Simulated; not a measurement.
# The cost of calculations on CH5FGa2

CH5FGa2 (SMILES [CH3][GaH][GaH][F]) has 9 atoms, and is taken here as neutral and with spin multiplicity 1. A run at the CCSD(T)/def2-TZVPP level (228 basis functions) took 3.5 min, on 4 threads of an Arm Neoverse V1. Every run below took under five minutes.

Neighbour distances include: Ga–Ga 2.47 Å, Ga–F 1.78 Å, Ga–C 1.97 Å, Ga–H 1.57 to 1.58 Å. Single points, computed with an electronic-structure code. Each one ran with 4 threads of an Arm Neoverse V1.

| Method | Basis | Energy (hartree) | Correlation energy (hartree) | HOMO–LUMO gap (eV) | Dipole (D) | Wall time | Notes |
| --- | --- | --- | --- | --- | --- | --- | --- |
| LDA | def2-TZVPP (228 functions) | −3983.67028 | – | 3.14 | – | 1.4 s |  |
| BLYP-D4 | def2-TZVPP (228 functions) | −3990.88467 | – | 3.21 | – | 2.3 s |  |
| B97M-V | def2-TZVPP (228 functions) | −3989.99322 | – | 3.63 | – | 13 s |  |
| r²SCAN-D4 | def2-TZVPP (228 functions) | −3990.67797 | – | 3.75 | 2.86 | 6.0 s | also forces |
| HSE06-D4 | def2-TZVPP (228 functions) | −3990.10730 | – | 4.37 | – | 4.1 s |  |
| LC-ωPBE | def2-TZVPP (228 functions) | −3990.18765 | – | 9.72 | – | 3.2 s |  |
| PBE0-D4 | def2-TZVPP (228 functions) | −3990.11560 | – | 5.13 | – | 3.9 s |  |
| B2PLYP | def2-TZVPP (228 functions) | −3989.94208 | – | – | – | 7.0 s | 20 frozen orbitals |
| MP2 | def2-QZVPP (442 functions) | −3988.31902 | −1.41603 | – | – | 26 s | 20 frozen orbitals |
| RPA@PBE | def2-TZVPP (228 functions) | −3988.12813 | −1.39781 | – | – | 7.0 s | 20 frozen orbitals |
| CCSD(T) | def2-TZVPP (228 functions) | −3987.74946 | −0.93422 | – | – | 3.5 min | 20 frozen orbitals |

With matching settings and hardware, B2PLYP/def2-TZVPP took about 5.0 times as long as LDA/def2-TZVPP, RPA@PBE/def2-TZVPP about 5.0 times and CCSD(T)/def2-TZVPP about 150 times. No ratio to LDA/def2-TZVPP is drawn for r²SCAN-D4/def2-TZVPP or MP2/def2-QZVPP, since the runs differ in settings.

The CCSD(T)/def2-TZVPP run was launched with `dft run in.yaml --threads 4 --pin off --events-out ev --progress --plain --max-ram 10444MiB`.

Each time is the wall time of a single run on a host shared with other jobs, which makes it rough. The program was a development build of December 2026, and later builds may differ in speed. Unless noted, its times include a search for a lower state from other starts. Results belong to these settings; their convergence is not shown here.
